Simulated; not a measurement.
# CHOSSn: results and run times by method

CHOSSn (SMILES O=C[S]#[Sn]) has 5 atoms, and is taken here as neutral and with spin multiplicity 2. A run at the r²SCAN-D4/def2-SVP level (77 basis functions) finished in 12 s, on 1 thread of an AMD EPYC (Zen 3).

Neighbour distances: Sn–S 2.39 Å, C–S 1.83 Å, C–O 1.20 Å, C–H 1.09 Å. Single points, computed with an electronic-structure code. Settings: unrestricted. Each run used 1 thread of an AMD EPYC (Zen 3).

| Method | Basis | Energy (hartree) | Wall time | Notes |
| --- | --- | --- | --- | --- |
| r²SCAN-D4 | def2-SVP (77 functions) | −726.20080 | 12 s | no search from other starts; core potential |
| HF | STO-3G (47 functions) | −6468.24571 | 13 s |  |

No ratio is drawn from the two times, since the runs differ in settings. ⟨S²⟩ of the unrestricted determinant reaches 0.99, against 0.75 for a pure spin state.

The r²SCAN-D4/def2-SVP run was launched with `dft run input.yaml --threads 1 --pin off --max-ram 2610MiB --events-out events.jsonl --progress --plain --runs-dir runs`.

Times are wall-clock times, each measured once on a shared host, where other jobs can slow it. The times of the program are those of a development build of December 2026. Unless noted, its times include a search for a lower state from other starts. The results hold for the settings shown, and need not be converged.
